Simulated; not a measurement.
# CaZnF4: results and run times by method

The system is a crystal of composition CaZnF4. A relaxation of cell and atoms at the r²SCAN+rVV10 level (6 atoms, 6×6×6 k mesh) finished in 81 s, on 2 threads of an Intel Xeon Platinum 8488C (Sapphire Rapids). Every run below took under five minutes.

Starting cell: 6 atoms, space group I-4, edges of 4.820 Å, angles of 108.7°, 108.7° and 111.1°, 14.36 Å³ per atom. Relaxation of cell and atoms, run with an electronic-structure code. Further output: fields on a grid. Settings: plane waves to 500 eV with PAW; a 6×6×6 k mesh; no spin polarisation. r²SCAN+rVV10 took 81 s on 2 threads of an Intel Xeon Platinum 8488C (Sapphire Rapids). Result: relaxed volume 13.25 Å³/atom, gap 4.82 eV.

Starting cell: 6 atoms, space group I-4, edges of 4.864 Å, angles of 123.8°, 123.8° and 83.5°, 12.68 Å³ per atom. Relaxation of cell and atoms, computed with an electronic-structure code. Settings: plane waves to 420 eV with PAW; a 6×6×6 k mesh; no spin polarisation. PBEsol took 88 s on 2 threads of an Intel Xeon Platinum 8488C (Sapphire Rapids). Result: relaxed volume 14.36 Å³/atom, gap 4.28 eV.

The r²SCAN+rVV10 run was launched with `dft run input.yaml --threads 2 --pin off --max-ram 2211MiB --backend cpu --events-out ev --progress --plain --runs-dir out`.

Each time is the wall time of a single run on a host shared with other jobs, which makes it rough. The times of the program are those of a development build of December 2026. Gaps are read on the k mesh, which can miss the band edges. Results belong to these settings; their convergence is not shown here.
